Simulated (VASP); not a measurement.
# The cost of calculations on VN

The system is a periodic cell of composition VN. A run at the r²SCAN level (4 atoms, 14×14×7 k mesh) took 20 min in VASP, with 4 MPI ranks on an Intel Xeon Platinum 8259CL (Cascade Lake).

Cell: 2 atoms, edges of 3.015 Å, angles of 59°, 9.48 Å³ per atom. Single point with forces, stress and populations, computed with VASP 6.6.1. Settings: plane waves to 520 eV with PAW (N, V_sv); a 16×16×16 k mesh; spin-polarised. LDA+U (U = 3.84 eV on V) took 8.4 min with 1 MPI rank on an Intel Xeon Platinum 8375C (Ice Lake). Result: no gap, pressure −10.5 GPa, net moment 1.81 μB.

Another cell: 4 atoms, edges of 3.021, 3.052 and 5.232 Å, angles of 106.6°, 90° and 119.7°, 9.90 Å³ per atom. Single point with forces, stress and populations, run with VASP 6.6.1. Settings: plane waves to 520 eV with PAW (N, V_sv); a 14×14×7 k mesh; spin-polarised. r²SCAN took 20 min with 4 MPI ranks on an Intel Xeon Platinum 8259CL (Cascade Lake). Result: no gap, pressure −33.8 GPa.

The time of r²SCAN includes a first step with PBE, which took 2.4 min.

Each step of the r²SCAN run was launched with `mpirun -np 4 vasp_std > vasp.out`.

Times are wall-clock times, each measured once on a host shared with other jobs, which makes it rough. The results hold for the settings shown, and need not be converged.
